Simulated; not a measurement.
# What PBE and r²SCAN cost for Ca2Au2Pb

The system is a crystal of composition Ca2Au2Pb. A relaxation of cell and atoms at the r²SCAN level (10 atoms, 4×4×8 k mesh) took 59 s, on 4 threads of an AMD EPYC 9R14 (Zen 4).

Starting cell: 10 atoms, space group P4/mbm, edges of 8.038, 8.038 and 3.825 Å, angles of 90°, 24.72 Å³ per atom. Relaxations of cell and atoms, run with an electronic-structure code. Settings: no spin polarisation.
- PBE (plane waves to 420 eV with PAW; 6×6×10 mesh; also fields on a grid): 14 min on 1 thread of an Arm Neoverse V1; relaxed volume 25.60 Å³/atom, no gap
- r²SCAN (plane waves to 500 eV with PAW (an earlier set); 4×4×8 mesh): 59 s on 4 threads of an AMD EPYC 9R14 (Zen 4); relaxed volume 24.97 Å³/atom, no gap

No cost ratio is given, since the runs differ in hardware and settings.

The r²SCAN run was launched with `dft run input.yaml --threads 4 --pin off --max-ram 10240MiB --backend cpu --events-out ev --progress --plain --runs-dir out`.

Each time is the wall time of a single run on a shared host, where other jobs can slow it. The times of the program are those of a development build of December 2026. Results belong to these settings; their convergence is not shown here.
